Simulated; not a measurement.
# Timings for C2H6AlNO3: HF and r²SCAN

C2H6AlNO3 (SMILES CC=[N+]1[O][Al-]1([OH])[OH]) has 13 atoms, and is taken here as neutral and with spin multiplicity 1. A run at the r²SCAN-D4/def2-SVP level (132 basis functions) took 2.8 s, on 2 threads of an Arm Neoverse V2. Every run below took under ten seconds.

Neighbour distances include: Al–O 1.65 to 1.77 Å, Al–N 1.90 Å, N–O 1.39 Å, C–N 1.26 Å. Single points, run with an electronic-structure code. Each run used 2 threads of an Arm Neoverse V2.

| Method | Basis | Energy (hartree) | HOMO–LUMO gap (eV) | Wall time | Notes |
| --- | --- | --- | --- | --- | --- |
| r²SCAN-D4 | def2-SVP (132 functions) | −602.22058 | 4.98 | 2.8 s | no search from other starts |
| HF | STO-3G (45 functions) | −592.63713 | – | 0.22 s |  |

No cost ratio is given, since the runs differ in settings.

The r²SCAN-D4/def2-SVP run was launched with `dft run input.yaml --threads 2 --pin off --max-ram 6090MiB --events-out events.jsonl --progress --plain --runs-dir runs`.

Each time is the wall time of a single run on a shared host, where other jobs can slow it. The times of the program are those of a development build of December 2026. Unless noted, its times include a search for a lower state from other starts. The results hold for the settings shown, and need not be converged.
